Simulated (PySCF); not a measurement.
# What PBE and B3LYP cost for C10H9N2

C10H9N2 (SMILES c1ccc(-c2cccc[nH+]2)nc1) has 21 atoms, and is taken here with a charge of +1 and with spin multiplicity 1. An NMR calculation at the B3LYP/pcSseg-1 level (249 basis functions) needed 73 s in PySCF, on 1 thread of an AMD EPYC 9R14 (Zen 4). Every run below took under five minutes.

Neighbour distances: C–N 1.31 to 1.34 Å, C–C 1.38 to 1.46 Å, N–H 1.03 Å, C–H 1.08 Å. NMR calculations, computed with PySCF 2.14.0 (with in-house routines). Settings: pcSseg-1 (249 functions); density fitting. Hardware for each run: 1 thread of an AMD EPYC 9R14 (Zen 4).

| Method | Mean C shielding (ppm) | Mean H shielding (ppm) | HOMO–LUMO gap (eV) | Wall time |
| --- | --- | --- | --- | --- |
| PBE | 40.9 | 22.36 | 3.16 | 2.0 min |
| B3LYP | 37.0 | 22.51 | 4.47 | 73 s |
| PBE0 | 42.6 | 22.25 | 4.83 | 78 s |

No ratio to PBE is drawn for B3LYP or PBE0, because of possibly different loads on the hosts. A busy host probably lengthened the runs of PBE, B3LYP and PBE0.

Each time is the wall time of a single run on a host shared with other jobs, which makes it rough. The results hold for the settings shown, and need not be converged.
